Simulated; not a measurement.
# C5H9NSi2 at 3 levels of theory: results, times and hardware

C5H9NSi2 (SMILES [SiH3]c1ccc([SiH3])nc1) has 17 atoms, and is taken here as neutral and with spin multiplicity 1. A run at the CCSD(T)/def2-SVP level (165 basis functions) finished in 2.5 min, on 2 threads of an Intel Xeon at 2.5 GHz (Skylake/Cascade Lake).

Neighbour distances include: Si–C 1.88 to 1.89 Å, C–N 1.33 to 1.35 Å, C–C 1.40 to 1.41 Å, Si–H 1.49 to 1.50 Å. Single points, computed with an electronic-structure code. Each one ran with 2 threads of an Intel Xeon at 2.5 GHz (Skylake/Cascade Lake).

| Method | Basis | Energy (hartree) | Correlation energy (hartree) | Wall time | Notes |
| --- | --- | --- | --- | --- | --- |
| MP2 | def2-TZVPP (396 functions) | −828.22308 | −1.23190 | 80 s | 16 frozen orbitals |
| CCSD(T) | def2-SVP (165 functions) | −827.63658 | −1.12139 | 2.5 min | 16 frozen orbitals |

No ratio is drawn from the two times, since the runs differ in settings.

Another geometry was used too. Neighbour distances include: Si–C 1.88 to 1.89 Å, C–N 1.32 to 1.33 Å, C–C 1.38 to 1.39 Å, Si–H 1.46 to 1.47 Å. Single point, run with an electronic-structure code. Settings: def2-SVP (165 functions); no search from other starts. r²SCAN-D4 took 8.7 s on 2 threads of an Intel Xeon at 2.5 GHz (Skylake/Cascade Lake). Result: energy −829.09906 hartree, HOMO–LUMO gap 3.86 eV.

The CCSD(T)/def2-SVP run was launched with `dft run input.yaml --threads 2 --pin off --max-ram 5220MiB --events-out events.jsonl --progress --plain --runs-dir runs`.

Each time is the wall time of a single run on a host shared with other jobs, which makes it rough. The times of the program are those of a development build of December 2026. Unless noted, its times include a search for a lower state from other starts. The results hold for the settings shown, and need not be converged.
